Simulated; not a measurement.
# Timings for Na31WF32: PBEsol and HSE06

The system is a supercell of composition Na31WF32 with a charge of +1 per cell. A run at the HSE06 level (64 atoms, 1×1×1 shifted k mesh) needed 40 s, on one NVIDIA GB300 GPU and 8 threads of an Arm Neoverse V2. Every run below took under a minute.

Cell: 64 atoms, edges of 9.260 Å, angles of 90°, 12.41 Å³ per atom. Single point with forces, populations and analysis of states, run with an electronic-structure code. Settings: plane waves to 420 eV with PAW; a 1×1×1 shifted k mesh; spin-polarised; symmetry off. HSE06 took 40 s on one NVIDIA GB300 GPU and 8 threads of an Arm Neoverse V2. Result: gap 1.61 eV, largest force 0.170 eV/Å, net moment 2.00 μB.

Starting cell: 64 atoms, edges of 9.260 Å, angles of 90°, 12.41 Å³ per atom. Its atoms' positions may differ from those above. Relaxation of the atoms, computed with an electronic-structure code. Further output: populations. Settings: plane waves to 420 eV with PAW; a 1×1×1 shifted k mesh; no spin polarisation; symmetry off. PBEsol took 10 s on one NVIDIA GB200 GPU and 8 threads of an Arm Neoverse V2. Result: no gap.

The HSE06 run was launched with `dft run in.yaml --threads 8 --pin off --max-ram 118750MiB --runs-dir r --events-out ev --progress --plain --backend cuda --devices 0,`.

Times are wall-clock times, each measured once on a shared host, where other jobs can slow it. Other jobs may have used the GPU too. The times of the program are those of a development build of December 2026. With spin, its times can include a search for a lower state. Gaps lie between the cell's highest filled and lowest empty level on the k mesh. The 1×1×1 mesh is coarse, and a denser one would cost more. The results hold for the settings shown, and need not be converged.
